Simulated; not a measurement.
# What r²SCAN and PBE0 cost for CH3InSn

CH3InSn (SMILES [CH2]1[In+][SnH-]1) has 6 atoms, and is taken here as neutral and with spin multiplicity 3, which need not be its ground state. A run at the PBE0/def2-TZVPD level (176 basis functions) needed 50 s, on 1 thread of an AMD EPYC (Zen 3). Every run below took under a minute.

Neighbour distances include: In–Sn 3.00 Å, Sn–C 2.30 Å, In–C 2.51 Å, Sn–H 1.84 Å. Single points, computed with an electronic-structure code. Settings: unrestricted. Each run used 1 thread of an AMD EPYC (Zen 3).
- r²SCAN-D4 (def2-SVP, 81 functions; no search from other starts; core potential): 11 s; energy −444.37250 hartree
- HF (STO-3G, 62 functions): 22 s; energy −11685.18300 hartree

No ratio is drawn from the two times, since the runs differ in settings.

Another geometry was used too. Neighbour distances include: In–Sn 2.99 Å, Sn–C 2.29 Å, In–C 2.41 Å, Sn–H 1.86 Å. Single point with forces, computed with an electronic-structure code. Settings: def2-TZVPD (176 functions); unrestricted; core potential. PBE0 took 50 s on 1 thread of an AMD EPYC (Zen 3). Result: energy −444.26088 hartree, dipole 1.47 D.

The PBE0/def2-TZVPD run was launched with `dft run input.yaml --threads 1 --pin off --max-ram 2610MiB --events-out events.jsonl --progress --plain --runs-dir runs`.

Each time is the wall time of a single run on a shared host, where other jobs can slow it. The times of the program are those of a development build of December 2026. Unless noted, its times include a search for a lower state from other starts. The results hold for the settings shown, and need not be converged.
